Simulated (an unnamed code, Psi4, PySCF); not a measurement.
# What CCSD(T) cost for BSi2NH8

BSi2NH8 (SMILES BN([SiH3])[SiH3]) has 12 atoms, and is taken here as neutral and with spin multiplicity 1. A run at the CCSD(T)/def2-TZVPP level (258 basis functions) needed 2.5 min in the unnamed code, on 4 threads of an Arm Neoverse N1.

Neighbour distances: Si–N 1.75 to 1.76 Å, B–N 1.41 Å, Si–H 1.48 to 1.49 Å, B–H 1.20 Å. Single points, run with the unnamed code. Each one ran with 4 threads of an Arm Neoverse N1.

| Method | Basis | Energy (hartree) | Correlation energy (hartree) | HOMO–LUMO gap (eV) | Dipole (D) | Wall time | Notes |
| --- | --- | --- | --- | --- | --- | --- | --- |
| BLYP-D4 | def2-TZVPP (258 functions) | −663.46907 | – | 5.59 | – | 3.5 s |  |
| revPBE-D4 | def2-TZVPP (258 functions) | −663.37246 | – | 5.63 | – | 3.1 s |  |
| B97M-V | def2-TZVPP (258 functions) | −663.35483 | – | 6.14 | – | 16 s |  |
| r²SCAN-D4 | def2-TZVPP (258 functions) | −663.39630 | – | 6.18 | 0.76 | 8.0 s | also forces |
| HSE06-D4 | def2-TZVPP (258 functions) | −663.13424 | – | 6.97 | – | 4.9 s |  |
| LC-ωPBE | def2-TZVPP (258 functions) | −663.26580 | – | 12.69 | – | 4.2 s |  |
| PBE0-D4 | def2-TZVPP (258 functions) | −663.15368 | – | 7.75 | – | 4.5 s |  |
| B2PLYP | def2-TZVPP (258 functions) | −663.18634 | – | – | – | 8.0 s | 12 frozen orbitals |
| MP2 | def2-QZVPP (494 functions) | −662.41146 | −0.60741 | – | – | 33 s | 12 frozen orbitals |
| RPA@PBE | def2-TZVPP (258 functions) | −662.77698 | −1.05252 | – | – | 8.0 s | 12 frozen orbitals |
| CCSD(T) | def2-TZVPP (258 functions) | −662.43011 | −0.64899 | – | – | 2.5 min | 12 frozen orbitals |

At the same numerical settings on the same kind of machine, B2PLYP/def2-TZVPP took about 2.3 times as long as BLYP-D4/def2-TZVPP, RPA@PBE/def2-TZVPP about 2.3 times and CCSD(T)/def2-TZVPP about 42 times. No ratio to BLYP-D4/def2-TZVPP is drawn for r²SCAN-D4/def2-TZVPP or MP2/def2-QZVPP, since the runs differ in settings.

Another geometry was used too. Neighbour distances: Si–N 1.77 Å, B–N 1.41 Å, Si–H 1.49 Å, B–H 1.21 Å. NMR calculations, computed with PySCF 2.14.0 (with in-house routines). Settings: pcSseg-2 (270 functions); density fitting. Each run used 1 thread of an Arm Neoverse V1.

| Method | Mean H shielding (ppm) | HOMO–LUMO gap (eV) |
| --- | --- | --- |
| PBE | 25.96 | 5.82 |
| B3LYP | 26.40 | 7.56 |

Another geometry was used too. Neighbour distances: Si–N 1.75 Å, B–N 1.41 Å, Si–H 1.48 to 1.49 Å, B–H 1.20 Å. Single points, computed with Psi4 1.11. Settings: density fitting. Each run used 2 threads of an Intel Xeon Platinum 8488C (Sapphire Rapids).

| Method | Basis | Energy (hartree) | Correlation energy (hartree) | HOMO–LUMO gap (eV) | Dipole (D) | Notes |
| --- | --- | --- | --- | --- | --- | --- |
| PBE-D4 | def2-TZVPP (258 functions) | −663.07593 | – | 5.66 | 0.87 |  |
| r²SCAN-D4 | def2-TZVPP (258 functions) | −663.39615 | – | 6.28 | 0.78 |  |
| ωB97M-V | def2-TZVPP (258 functions) | −663.40708 | – | 11.97 | 0.75 |  |
| MP2 | def2-QZVPP (494 functions) | −662.41093 | −0.60743 | – | – | 12 frozen orbitals; density fitting for correlation |
| CCSD(T) | def2-TZVPP (258 functions) | −662.43042 | −0.64980 | – | – | 12 frozen orbitals; density fitting for correlation |

No ratio to PBE-D4/def2-TZVPP is drawn for the higher levels, since the runs differ in settings.

The CCSD(T)/def2-TZVPP (unnamed code) run was launched with `dft run in.yaml --threads 4 --pin off --events-out ev --progress --plain --max-ram 10444MiB`.

Each time is the wall time of a single run on a host shared with other jobs, which makes it rough. The unnamed code was a development build of December 2026, and later builds may differ in speed. Unless noted, its times include a search for a lower state from other starts. The results hold for the settings shown, and need not be converged.
